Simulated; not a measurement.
# What PBE and CCSDT(Q) cost for AlPNH

AlPNH has 4 atoms, and is taken here as neutral and with spin multiplicity 3, which need not be its ground state. A run at the CCSDT(Q)/cc-pVTZ level (112 basis functions) needed 79 s, on one NVIDIA H100 GPU and 2 threads of an AMD EPYC 7R13 (Zen 3). Every run below took under five minutes.

Neighbour distances: P–N 1.69 Å, Al–N 1.84 Å, N–H 1.02 Å. Single points, computed with an electronic-structure code. Settings: unrestricted.

| Method | Basis | Energy (hartree) | Correlation energy (hartree) | Dipole (D) | Wall time | Hardware | Notes |
| --- | --- | --- | --- | --- | --- | --- | --- |
| PBE | cc-pVTZ (112 functions) | −638.78246 | – | – | 5.5 s | 1 × NVIDIA H100 + 2 threads, AMD EPYC 7R13 (Zen 3) |  |
| r²SCAN | cc-pVTZ (112 functions) | −639.05512 | – | 1.77 | 2.8 s | 1 × NVIDIA H100 + 2 threads, AMD EPYC 7R13 (Zen 3) | also forces |
| HF | cc-pVTZ (112 functions) | −637.72866 | – | – | 8.0 s | 1 thread, AMD EPYC 7R13 (Zen 3) |  |
| B3LYP | cc-pVTZ (112 functions) | −639.18072 | – | – | 2.8 s | 1 × NVIDIA H100 + 2 threads, AMD EPYC 7R13 (Zen 3) |  |
| PBE0 | cc-pVTZ (112 functions) | −638.83351 | – | 1.76 | 3.8 s | 1 × NVIDIA H100 + 2 threads, AMD EPYC 7R13 (Zen 3) | also forces |
| ωB97M-V | cc-pVTZ (112 functions) | −639.09123 | – | 1.78 | 7.5 s | 1 × NVIDIA H100 + 2 threads, AMD EPYC 7R13 (Zen 3) | also forces |
| B2PLYP | cc-pVTZ (112 functions) | −638.86328 | – | – | 6.0 s | 1 × NVIDIA H100 + 2 threads, AMD EPYC 7R13 (Zen 3) | 11 frozen orbitals |
| RPA@PBE | cc-pVTZ (112 functions) | −638.33462 | −0.64106 | – | 6.0 s | 1 × NVIDIA H100 + 2 threads, AMD EPYC 7R13 (Zen 3) | 11 frozen orbitals |
| CCSD(T) | cc-pVTZ (112 functions) | −638.14222 | −0.41354 | – | 13 s | 1 × NVIDIA H100 + 2 threads, AMD EPYC 7R13 (Zen 3) | 11 frozen orbitals; also forces |
| CCSDT | 6-31G (37 functions) | −637.79384 | −0.19465 | – | 4.9 s | 1 thread, Arm Neoverse V1 | 11 frozen orbitals; no search from other starts |
| CCSDT(Q) | cc-pVTZ (112 functions) | −638.14437 | −0.41569 | – | 79 s | 1 × NVIDIA H100 + 2 threads, AMD EPYC 7R13 (Zen 3) | 11 frozen orbitals |

No ratio to PBE/cc-pVTZ is drawn for the higher levels, because of different hardware or settings or searches for a lower state. CCSDT(Q)/cc-pVTZ lies 2.15 millihartree below CCSD(T)/cc-pVTZ.

The CCSDT(Q)/cc-pVTZ run was launched with `dft run in.yaml --threads 2 --pin off --events-out ev --progress --plain --max-ram 24576MiB --backend cuda --devices 0, --max-vram 18GiB`.

Each time is the wall time of a single run on a host shared with other jobs, which makes it rough. Other jobs may have used the GPU too. The program was a development build of December 2026, and later builds may differ in speed. Unless noted, its times include a search for a lower state from other starts. Results belong to these settings; their convergence is not shown here.
